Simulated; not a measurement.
# What PBE and CCSD(T) cost for C5H5AlCl3N

C5H5AlCl3N has 15 atoms, and is taken here as neutral and with spin multiplicity 1. A run at the CCSD(T)/def2-TZVPP level (424 basis functions) finished in 45 s, on one NVIDIA H100 GPU and 2 threads of an AMD EPYC 7R13 (Zen 3), building on an earlier run.

Neighbour distances include: Al–Cl 2.13 to 2.14 Å, Al–N 2.01 Å, C–N 1.35 Å, C–C 1.40 Å. Single points, computed with an electronic-structure code. Settings: no search from other starts.

| Method | Basis | Energy (hartree) | Correlation energy (hartree) | HOMO–LUMO gap (eV) | Dipole (D) | Wall time | Hardware | Notes |
| --- | --- | --- | --- | --- | --- | --- | --- | --- |
| PBE-D4 | def2-TZVP (364 functions) | −1870.72948 | – | 3.33 | 8.63 | 4.5 s | 1 × NVIDIA H100 + 2 threads, AMD EPYC 7R13 (Zen 3) | started from an earlier run; also forces |
| r²SCAN-D4 | def2-TZVP (364 functions) | −1871.47983 | – | 3.80 | – | 6.5 s | 1 × NVIDIA H100 + 2 threads, AMD EPYC 7R13 (Zen 3) | started from an earlier run |
| HF | STO-3G (71 functions) | −1846.75596 | – | 13.20 | – | 0.70 s | 2 threads, AMD EPYC 7R13 (Zen 3) |  |
| B3LYP-D4 | def2-TZVP (364 functions) | −1871.82673 | – | 5.11 | – | 3.4 s | 1 × NVIDIA H100 + 2 threads, AMD EPYC 7R13 (Zen 3) | started from an earlier run |
| PBE0-D4 | def2-TZVP (364 functions) | −1870.88177 | – | 5.60 | – | 3.7 s | 1 × NVIDIA H100 + 2 threads, AMD EPYC 7R13 (Zen 3) | started from an earlier run |
| ωB97X-V | def2-TZVP (364 functions) | −1871.41350 | – | 10.12 | – | 7.0 s | 1 × NVIDIA H100 + 2 threads, AMD EPYC 7R13 (Zen 3) | started from an earlier run |
| MP2 | def2-TZVP (364 functions) | −1869.12631 | −1.59795 | – | – | 8.0 s | 1 × NVIDIA H100 + 2 threads, AMD EPYC 7R13 (Zen 3) | 26 frozen orbitals; started from an earlier run |
| RPA@PBE | def2-TZVP (364 functions) | −1869.97618 | −2.54803 | – | – | 8.5 s | 1 × NVIDIA H100 + 2 threads, AMD EPYC 7R13 (Zen 3) | 26 frozen orbitals; started from an earlier run |
| CCSD(T) | def2-TZVPP (424 functions) | −1869.30037 | −1.76984 | – | – | 45 s | 1 × NVIDIA H100 + 2 threads, AMD EPYC 7R13 (Zen 3) | 26 frozen orbitals; started from an earlier run |

No ratio to PBE-D4/def2-TZVP is drawn for the higher levels, since the runs differ in settings.

The CCSD(T)/def2-TZVPP run was launched with `dft run in.yaml --threads 2 --pin off --events-out ev --progress --plain --max-ram 32768MiB --backend cuda --devices 0, --max-vram 18GiB`.

Times are wall-clock times, each measured once on a shared host, where other jobs can slow it. Other jobs may have used the GPU too. The times of the program are those of a development build of December 2026. Results belong to these settings; their convergence is not shown here.
